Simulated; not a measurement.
# CH2FLiS2: results and run times by method

CH2FLiS2 has 7 atoms, and is taken here as neutral and with spin multiplicity 1. A run at the r²SCAN-D4/def2-SVP level (83 basis functions) finished in 1.7 s, on 2 threads of an Arm Neoverse V1.

Neighbour distances include: C–S 1.74 to 1.82 Å, Li–S 2.24 Å, C–F 1.48 Å, Li–F 1.83 Å. Single points, run with an electronic-structure code. Hardware for each run: 2 threads of an Arm Neoverse V1.
- r²SCAN-D4 (def2-SVP, 83 functions; no search from other starts): 1.7 s; energy −942.62020 hartree
- HF (STO-3G, 35 functions): 0.14 s; energy −930.36319 hartree

No cost ratio is given, since the runs differ in settings.

The r²SCAN-D4/def2-SVP run was launched with `dft run input.yaml --threads 2 --pin off --max-ram 4350MiB --events-out events.jsonl --progress --plain --runs-dir runs`.

Times are wall-clock times, each measured once on a shared host, where other jobs can slow it. The times of the program are those of a development build of December 2026. Unless noted, its times include a search for a lower state from other starts. The results hold for the settings shown, and need not be converged.
